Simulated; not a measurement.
Al2H6O2 at 3 levels of theory: results, times and hardware

Al2H6O2 has 10 atoms, and is taken here as neutral and with spin multiplicity 3, which need not be its ground state. A run at the PBE0-D4/def2-TZVP level (172 basis functions) took 6.5 s, on 4 threads of an Arm Neoverse V2. Every run below took under ten seconds.

Neighbour distances: Al–Al 2.86 Å, Al–O 1.87 Å, Al–H 1.59 Å, O–H 0.96 Å. Single points, run with an electronic-structure code. Settings: def2-TZVP (172 functions); unrestricted; no search from other starts. Hardware for each run: 4 threads of an Arm Neoverse V2.

Method     Energy (hartree)  Wall time  Notes
PBE-D4     −638.52315        3.4 s      started from an earlier run
r²SCAN-D4  −638.82952        9.5 s      started from an earlier run
PBE0-D4    −638.54928        6.5 s

No ratio to PBE-D4 is drawn for r²SCAN-D4 or PBE0-D4, because of different settings or a start from an earlier run.

The PBE0-D4 run was launched with:
    dft run in.yaml --threads 4 --pin off --events-out ev --progress --plain --max-ram 3916MiB

Each time is the wall time of a single run on a shared host, where other jobs can slow it. The times of the program are those of a development build of December 2026. The results hold for the settings shown, and need not be converged.
